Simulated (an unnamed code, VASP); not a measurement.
# K3NaSe2O8 at 4 levels of theory: results, times and hardware

The system is a crystal of composition K3NaSe2O8. A run at the HSE06 level (14 atoms, 6×6×2 k mesh) needed 3.0 min in the unnamed code, on 4 threads of an AMD EPYC 9R45 (Zen 5).

Cell: 14 atoms, space group P-3m1, edges of 5.839, 5.839 and 7.477 Å, angles of 90°, 90° and 120°, 15.77 Å³ per atom. Single points with forces, stress, DOS, Bader charges, populations and fields on a grid, computed with the unnamed code. Settings: no spin polarisation. Each one ran with 4 threads of an AMD EPYC 9R45 (Zen 5).

| Method | Basis | k mesh | Gap (eV) | Pressure (GPa) | Largest force (eV/Å) | Wall time | Notes |
| --- | --- | --- | --- | --- | --- | --- | --- |
| r²SCAN | PAW (an earlier set), 500 eV | 6×6×4 | 4.72 | 0.0 | 0.008 | 27 s | also bands on a path |
| HSE06 | PAW (an earlier set), 420 eV | 6×6×2 | 5.97 | −0.2 | 0.480 | 3.0 min | also bands on a path |
| PBE0 | PAW (an earlier set), 420 eV | 6×6×2 | 6.73 | −0.3 | 0.478 | 62 s |  |

No ratio to r²SCAN is drawn for HSE06 or PBE0, since the runs differ in settings.

Starting cell: 14 atoms, space group P-3m1, edges of 5.906, 5.906 and 7.552 Å, angles of 90°, 90° and 120°, 16.29 Å³ per atom. Relaxation of cell and atoms, computed with the unnamed code. Settings: plane waves to 500 eV with PAW (an earlier set); a 6×6×4 k mesh; no spin polarisation. r²SCAN took 26 s on 4 threads of an AMD EPYC 9R45 (Zen 5). Result: relaxed volume 15.77 Å³/atom, gap 4.72 eV.

Another cell: 14 atoms, space group P-3m1, edges of 5.743, 5.743 and 7.390 Å, angles of 90°, 90° and 60°, 15.08 Å³ per atom. Single point with forces and stress, run with VASP 6.6.1. Settings: plane waves to 520 eV with PAW (K_sv, Na_pv, O, Se); a 6×6×4 k mesh; no spin polarisation; PBEsol. Result: gap 3.88 eV, pressure 3.0 GPa, largest force 0.381 eV/Å.

The HSE06 run was launched with `dft run input.yaml --threads 4 --pin off --max-ram 10240MiB --backend cpu --events-out ev --progress --plain --runs-dir out`.

Each time is the wall time of a single run on a host shared with other jobs, which makes it rough. The times of the unnamed code are those of a development build of December 2026. Gaps are read on the k mesh, which can miss the band edges. Results belong to these settings; their convergence is not shown here.
